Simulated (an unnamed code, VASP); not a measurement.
# Cd2Zn4Te4Se2 at 2 levels of theory: results, times and hardware

The system is an interface cell of composition Cd2Zn4Te4Se2. A run at the HSE06 level (12 atoms, 4×3×1 k mesh) finished in 14 s in the unnamed code, on one NVIDIA GB300 GPU and 8 threads of an Arm Neoverse V2.

Cell: 12 atoms, edges of 4.299, 6.080 and 12.839 Å, angles of 90°. Single point with forces, populations and analysis of states, run with the unnamed code. Settings: plane waves to 420 eV with PAW; a 4×3×1 k mesh; no spin polarisation. HSE06 took 14 s on one NVIDIA GB300 GPU and 8 threads of an Arm Neoverse V2. Result: gap 1.86 eV, largest force 0.060 eV/Å.

The cell is the same as above. Single point with forces and stress, run with VASP 6.6.1. Settings: plane waves to 400 eV with PAW (Cd, Se, Te, Zn); a 6×4×2 k mesh; no spin polarisation. PBEsol result: gap 0.80 eV, largest force 0.019 eV/Å.

The HSE06 run was launched with `dft run in.yaml --threads 8 --pin off --max-ram 118750MiB --runs-dir r --events-out ev --progress --plain --backend cuda --devices 0,`.

Times are wall-clock times, each measured once on a shared host, where other jobs can slow it. Other jobs may have used the GPU too. The times of the unnamed code are those of a development build of December 2026. Gaps lie between the cell's highest filled and lowest empty level on the k mesh. Results belong to these settings; their convergence is not shown here.
